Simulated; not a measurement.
# Timings for Al2Sb: PBE, CCSD(T) and more

Al2Sb has 3 atoms, and is taken here as neutral and with spin multiplicity 2. A run at the CCSD(T)/def2-TZVPP level (134 basis functions) needed 14 s, on 4 threads of an Arm Neoverse V1, building on an earlier run. Every run below took under a minute.

Neighbour distances: Al–Sb 2.63 Å, Al–Al 2.58 Å. Single points, run with an electronic-structure code. Settings: unrestricted; no search from other starts; core potential; started from an earlier run. Each one ran with 4 threads of an Arm Neoverse V1.

| Method | Basis | Energy (hartree) | Correlation energy (hartree) | Wall time | Notes |
| --- | --- | --- | --- | --- | --- |
| LDA | def2-TZVP (124 functions) | −722.66082 | – | 0.86 s |  |
| PBE-D4 | def2-TZVP (124 functions) | −724.84576 | – | 1.8 s |  |
| r²SCAN-D4 | def2-TZVP (124 functions) | −725.14647 | – | 5.0 s |  |
| HF | def2-TZVP (124 functions) | −723.09079 | – | 2.6 s |  |
| r²SCAN0-D4 | def2-TZVP (124 functions) | −725.10539 | – | 6.5 s |  |
| r²SCANh-D4 | def2-TZVP (124 functions) | −725.12976 | – | 6.0 s |  |
| ωB97M-V | def2-TZVP (124 functions) | −725.03566 | – | 21 s |  |
| MP2 | def2-TZVP (124 functions) | −723.52742 | −0.43662 | 1.9 s | 14 frozen orbitals |
| RPA@PBE | def2-TZVP (124 functions) | −723.73390 | −0.68734 | 2.9 s | 14 frozen orbitals |
| CCSD(T) | def2-TZVPP (134 functions) | −723.56916 | −0.47821 | 14 s | 14 frozen orbitals |

No ratio to PBE-D4/def2-TZVP is drawn for the higher levels, because of different settings or a start from an earlier run. ⟨S²⟩ of the unrestricted determinant reaches 1.48, against 0.75 for a pure spin state. The T1 diagnostic reaches 0.066, so coupled cluster is less dependable here than usual.

The CCSD(T)/def2-TZVPP run was launched with `dft run in.yaml --threads 4 --pin off --events-out ev --progress --plain --max-ram 3916MiB`.

Each time is the wall time of a single run on a host shared with other jobs, which makes it rough. The times of the program are those of a development build of December 2026. The results hold for the settings shown, and need not be converged.
